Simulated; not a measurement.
# The cost of calculations on C2H5AlO

C2H5AlO (SMILES C=[CH][AlH][OH]) has 9 atoms, and is taken here as neutral and with spin multiplicity 1. A run at the CCSD(T)/def2-TZVPP level (205 basis functions) took 2.7 min, on 2 threads of an AMD EPYC.

Neighbour distances include: Al–O 1.70 Å, Al–C 1.93 Å, C–C 1.34 Å, Al–H 1.59 Å. Single points, run with an electronic-structure code. Hardware for each run: 2 threads of an AMD EPYC.

| Method | Basis | Energy (hartree) | Correlation energy (hartree) | HOMO–LUMO gap (eV) | Dipole (D) | Wall time | Notes |
| --- | --- | --- | --- | --- | --- | --- | --- |
| BLYP-D4 | def2-TZVPP (205 functions) | −396.94034 | – | 4.72 | – | 9.6 s |  |
| revPBE-D4 | def2-TZVPP (205 functions) | −396.88587 | – | 4.73 | – | 8.5 s |  |
| B97M-V | def2-TZVPP (205 functions) | −396.89664 | – | 5.18 | – | 24 s |  |
| r²SCAN-D4 | def2-TZVPP (205 functions) | −396.85947 | – | 5.18 | 0.37 | 15 s | also forces |
| BHLYP-D4 | def2-TZVPP (205 functions) | −396.89721 | – | 8.57 | – | 12 s |  |
| HSE06-D4 | def2-TZVPP (205 functions) | −396.66510 | – | 6.02 | – | 13 s |  |
| PBE0-D4 | def2-TZVPP (205 functions) | −396.67976 | – | 6.80 | – | 12 s |  |
| B2PLYP | def2-TZVPP (205 functions) | −396.73772 | – | – | – | 28 s | 8 frozen orbitals |
| MP2 | def2-QZVPP (391 functions) | −396.23964 | −0.69023 | – | – | 55 s | 8 frozen orbitals |
| RPA@PBE | def2-TZVPP (205 functions) | −396.55304 | −1.06148 | – | – | 21 s | 8 frozen orbitals |
| CCSD(T) | def2-TZVPP (205 functions) | −396.23588 | −0.70106 | – | – | 2.7 min | 8 frozen orbitals |

At the same numerical settings on the same kind of machine, PBE0-D4/def2-TZVPP took about 1.3 times as long as BLYP-D4/def2-TZVPP, RPA@PBE/def2-TZVPP about 2.2 times and CCSD(T)/def2-TZVPP about 17 times. No ratio to BLYP-D4/def2-TZVPP is drawn for r²SCAN-D4/def2-TZVPP, B2PLYP/def2-TZVPP or MP2/def2-QZVPP, because of different settings or possibly different loads on the hosts.

The CCSD(T)/def2-TZVPP run was launched with `dft run in.yaml --threads 2 --pin off --events-out ev --progress --plain --max-ram 4352MiB`.

Each time is the wall time of a single run on a shared host, where other jobs can slow it. The times of the program are those of a development build of December 2026. Unless noted, its times include a search for a lower state from other starts. Results belong to these settings; their convergence is not shown here.
